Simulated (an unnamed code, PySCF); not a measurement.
# Timings for C2H11OPSi2: PBE, CCSD(T) and more

C2H11OPSi2 (SMILES CCO[SiH2]P[SiH3]) has 17 atoms, and is taken here as neutral and with spin multiplicity 1. A run at the CCSD(T)/def2-SVP level (151 basis functions) took 23 s in the unnamed code, on 4 threads of an Arm Neoverse V2.

Neighbour distances include: Si–P 2.23 Å, Si–O 1.62 Å, C–O 1.40 Å, C–C 1.52 Å. NMR calculations, computed with PySCF 2.14.0 (with in-house routines). Settings: density fitting. Hardware for each run: 1 thread of an Arm Neoverse V2.

| Method | Basis | Mean C shielding (ppm) | Mean H shielding (ppm) | HOMO–LUMO gap (eV) | Notes |
| --- | --- | --- | --- | --- | --- |
| PBE | pcseg-1 (151 functions) | 148.4 | 28.39 | 5.31 | also field gradients |
| PBE0 | pcSseg-1 (178 functions) | 144.7 | 28.48 | 7.28 | also fields on a grid |

Another geometry was used too. Neighbour distances include: Si–P 2.28 Å, Si–O 1.68 Å, C–O 1.42 Å, C–C 1.52 Å. Single points, run with the unnamed code. Hardware for each run: 4 threads of an Arm Neoverse V2.

| Method | Basis | Energy (hartree) | Correlation energy (hartree) | Wall time | Notes |
| --- | --- | --- | --- | --- | --- |
| MP2 | def2-TZVPP (373 functions) | −1076.74407 | −0.99905 | 9.3 s | 18 frozen orbitals |
| CCSD(T) | def2-SVP (151 functions) | −1076.14707 | −0.90959 | 23 s | 18 frozen orbitals |

No ratio is drawn from the two times, since the runs differ in settings.

Another geometry was used too. Neighbour distances include: Si–P 2.22 to 2.24 Å, Si–O 1.62 Å, C–O 1.40 Å, C–C 1.52 Å. Single point, run with the unnamed code. Settings: def2-SVP (151 functions); no search from other starts. r²SCAN-D4 took 1.7 s on 4 threads of an Arm Neoverse V2. Result: energy −1077.85025 hartree.

The CCSD(T)/def2-SVP run was launched with `dft run input.yaml --threads 4 --pin off --max-ram 7830MiB --events-out events.jsonl --progress --plain --runs-dir runs`.

Each time is the wall time of a single run on a host shared with other jobs, which makes it rough. The unnamed code was a development build of December 2026, and later builds may differ in speed. Unless noted, its times include a search for a lower state from other starts. The results hold for the settings shown, and need not be converged.
